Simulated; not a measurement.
# Timings for CGeOS: HF and r²SCAN

CGeOS (SMILES O=[C]=[Ge]=[S]) has 4 atoms, and is taken here as neutral and with spin multiplicity 1. A run at the r²SCAN-D4/def2-SVP level (78 basis functions) finished in 1.2 s, on 1 thread of an Intel Xeon Platinum 8488C (Sapphire Rapids). Every run below took under ten seconds.

Neighbour distances: Ge–S 2.05 Å, Ge–C 2.27 Å, C–O 1.14 Å. Single points, computed with an electronic-structure code. Hardware for each run: 1 thread of an Intel Xeon Platinum 8488C (Sapphire Rapids).

| Method | Basis | Energy (hartree) | Wall time | Notes |
| --- | --- | --- | --- | --- |
| r²SCAN-D4 | def2-SVP (78 functions) | −2587.96240 | 1.2 s | no search from other starts |
| HF | STO-3G (37 functions) | −2556.10569 | 0.22 s |  |

No ratio is drawn from the two times, since the runs differ in settings.

The r²SCAN-D4/def2-SVP run was launched with `dft run input.yaml --threads 1 --pin off --max-ram 2610MiB --events-out events.jsonl --progress --plain --runs-dir runs`.

Times are wall-clock times, each measured once on a host shared with other jobs, which makes it rough. The times of the program are those of a development build of December 2026. Unless noted, its times include a search for a lower state from other starts. The results hold for the settings shown, and need not be converged.
